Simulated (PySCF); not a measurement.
# The cost of calculations on C5HF2N

C5HF2N (SMILES N#CC(F)=C1C=C1F) has 9 atoms, and is taken here as neutral and with spin multiplicity 1. A TDDFT calculation at the PBE0/def2-SVPD level (174 basis functions) finished in 21 s in PySCF, on 1 thread of an Arm Neoverse V2. Every run below took under a minute.

Neighbour distances: C–F 1.30 to 1.36 Å, C–N 1.15 Å, C–C 1.32 to 1.46 Å, C–H 1.06 Å. TDDFT calculations with polarisability, computed with PySCF 2.14.0 (with in-house routines). Settings: density fitting. Hardware for each run: 1 thread of an Arm Neoverse V2.
- OPBE (cc-pVTZ, 254 functions; 3 singlets): 32 s; lowest singlet excitation 3.97 eV, HOMO–LUMO gap 3.54 eV
- PBE0 (def2-SVPD, 174 functions; 6 singlets and 2 triplets; also fields on a grid): 21 s; lowest singlet excitation 4.60 eV, HOMO–LUMO gap 5.58 eV

No cost ratio is given, since the runs differ in settings.

Times are wall-clock times, each measured once on a shared host, where other jobs can slow it. Results belong to these settings; their convergence is not shown here.
